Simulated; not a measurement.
# RuOF: results and run times by method

RuOF has 3 atoms, and is taken here with a charge of +1 and with spin multiplicity 5, which need not be its ground state. A run at the CCSDT(Q)/def2-SVP level (59 basis functions) finished in 59 s, on one NVIDIA H100 GPU and 2 threads of an AMD EPYC 7R13 (Zen 3).

Neighbour distances: Ru–F 1.86 Å, Ru–O 1.66 Å. Single points, computed with an electronic-structure code. Settings: def2-SVP (59 functions); core potential.

| Method | Energy (hartree) | Correlation energy (hartree) | Wall time | Hardware | Notes |
| --- | --- | --- | --- | --- | --- |
| PBE | −269.27570 | – | 4.8 s | 1 thread, AMD EPYC 7R13 (Zen 3) | unrestricted |
| r²SCAN | −269.37333 | – | 12 s | 1 thread, AMD EPYC 7R13 (Zen 3) | unrestricted; also forces |
| HF | −267.87634 | – | 5.5 s | 1 thread, AMD EPYC 7R13 (Zen 3) | unrestricted |
| B3LYP | −269.41854 | – | 2.9 s | 1 thread, AMD EPYC 7R13 (Zen 3) | unrestricted |
| CAM-B3LYP | −269.28559 | – | 3.4 s | 1 thread, AMD EPYC 7R13 (Zen 3) | unrestricted |
| ωB97M-V | −269.23834 | – | 14 s | 1 thread, AMD EPYC 7R13 (Zen 3) | unrestricted; also forces |
| B2PLYP | −269.05960 | – | 11 s | 1 thread, AMD EPYC 7R13 (Zen 3) | 6 frozen orbitals; unrestricted |
| RPA@PBE | −268.64107 | −0.87924 | 6.5 s | 1 thread, AMD EPYC 7R13 (Zen 3) | 6 frozen orbitals; unrestricted |
| CCSDT(Q) | −268.44692 | −0.61920 | 59 s | 1 × NVIDIA H100 + 2 threads, AMD EPYC 7R13 (Zen 3) | 6 frozen orbitals; restricted open-shell |

No ratio to PBE is drawn for the higher levels, because of different hardware or settings or searches for a lower state. ⟨S²⟩ of the unrestricted determinant reaches 6.68, against 6.00 for a pure spin state. The T1 diagnostic reaches 0.063, so coupled cluster is less dependable here than usual.

The CCSDT(Q) run was launched with `dft run in.yaml --threads 2 --pin off --events-out ev --progress --plain --max-ram 24576MiB --backend cuda --devices 0, --max-vram 18GiB`.

Each time is the wall time of a single run on a host shared with other jobs, which makes it rough. Other jobs may have used the GPU too. The program was a development build of December 2026, and later builds may differ in speed. Unless noted, its times include a search for a lower state from other starts. Results belong to these settings; their convergence is not shown here.
